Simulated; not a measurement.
# CAl4 at 3 levels of theory: results, times and hardware

CAl4 has 5 atoms, and is taken here as neutral and with spin multiplicity 3, which need not be its ground state. A run at the PBE0-D4/def2-TZVPD level (209 basis functions) finished in 15 s, on 4 threads of an Arm Neoverse V2.

Neighbour distances: Al–Al 2.66 to 2.76 Å, Al–C 1.96 to 2.05 Å. Single points, computed with an electronic-structure code. Settings: def2-TZVPD (209 functions); unrestricted; no search from other starts. Hardware for each run: 4 threads of an Arm Neoverse V2.

| Method | Energy (hartree) | Wall time | Notes |
| --- | --- | --- | --- |
| PBE-D4 | −1007.21239 | 3.9 s | started from an earlier run |
| r²SCAN-D4 | −1007.64884 | 19 s | started from an earlier run |
| PBE0-D4 | −1007.28339 | 15 s |  |

No ratio to PBE-D4 is drawn for r²SCAN-D4 or PBE0-D4, because of different settings or a start from an earlier run.

The PBE0-D4 run was launched with `dft run in.yaml --threads 4 --pin off --events-out ev --progress --plain --max-ram 4787MiB`.

Times are wall-clock times, each measured once on a shared host, where other jobs can slow it. The times of the program are those of a development build of December 2026. The results hold for the settings shown, and need not be converged.
